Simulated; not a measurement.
# How long does CCSD(T) take for C2H7GaO2?

C2H7GaO2 (SMILES [CH3][Ga]([OH])[CH2]O) has 12 atoms, and is taken here as neutral and with spin multiplicity 1. A run at the CCSD(T)/def2-SVP level (123 basis functions) finished in 46 s, on 2 threads of an Arm Neoverse N1. Every run below took under a minute.

Neighbour distances include: Ga–O 1.82 Å, Ga–C 1.97 to 1.99 Å, C–O 1.41 Å, O–H 0.96 to 0.97 Å. Single points, computed with an electronic-structure code. Hardware for each run: 2 threads of an Arm Neoverse N1.

| Method | Basis | Energy (hartree) | Correlation energy (hartree) | Wall time | Notes |
| --- | --- | --- | --- | --- | --- |
| MP2 | def2-TZVPP (270 functions) | −2153.97071 | −1.07189 | 14 s | 13 frozen orbitals |
| CCSD(T) | def2-SVP (123 functions) | −2153.30615 | −0.93571 | 46 s | 13 frozen orbitals |

No ratio is drawn from the two times, since the runs differ in settings.

Another geometry was used too. Neighbour distances include: Ga–O 1.74 Å, Ga–C 2.06 to 2.09 Å, C–O 1.41 Å, O–H 0.95 to 0.97 Å. Single point, computed with an electronic-structure code. Settings: def2-SVP (123 functions); no search from other starts. r²SCAN-D4 took 5.1 s on 2 threads of an Arm Neoverse N1. Result: energy −2155.17763 hartree, HOMO–LUMO gap 4.45 eV.

The CCSD(T)/def2-SVP run was launched with `dft run input.yaml --threads 2 --pin off --max-ram 5220MiB --events-out events.jsonl --progress --plain --runs-dir runs`.

Each time is the wall time of a single run on a shared host, where other jobs can slow it. The program was a development build of December 2026, and later builds may differ in speed. Unless noted, its times include a search for a lower state from other starts. The results hold for the settings shown, and need not be converged.
